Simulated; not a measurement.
Li32Br31 at 2 levels of theory: results, times and hardware

The system is a supercell of composition Li32Br31 with a charge of +1 per cell. A run at the HSE06 level (63 atoms, 1×1×1 shifted k mesh) finished in 12 s, on one NVIDIA GB200 GPU and 8 threads of an Arm Neoverse V2.

Cell: 63 atoms, edges of 10.823 Å, angles of 90°, 20.12 Å³ per atom. Single point with forces, populations and analysis of states, run with an electronic-structure code. Settings: plane waves to 420 eV with PAW; a 1×1×1 shifted k mesh; no spin polarisation; symmetry off. HSE06 took 12 s on one NVIDIA GB200 GPU and 8 threads of an Arm Neoverse V2. Result: gap 5.87 eV, largest force 0.020 eV/Å.

Starting cell: 63 atoms, edges of 10.823 Å, angles of 90°, 20.12 Å³ per atom. Its atoms' positions may differ from those above. Relaxation of the atoms, run with an electronic-structure code. Further output: populations. Settings: plane waves to 420 eV with PAW; a 1×1×1 shifted k mesh; no spin polarisation; symmetry off. PBEsol took 3.3 s on one NVIDIA GB200 GPU and 8 threads of an Arm Neoverse V2. Result: gap 4.72 eV.

The HSE06 run was launched with:
    dft run in.yaml --threads 8 --pin off --max-ram 118750MiB --runs-dir r --events-out ev --progress --plain --backend cuda --devices 0, --max-vram 170GiB

Each time is the wall time of a single run on a shared host, where other jobs can slow it. Other jobs may have used the GPU too. The program was a development build of December 2026, and later builds may differ in speed. Gaps lie between the cell's highest filled and lowest empty level on the k mesh. Results belong to these settings; their convergence is not shown here.
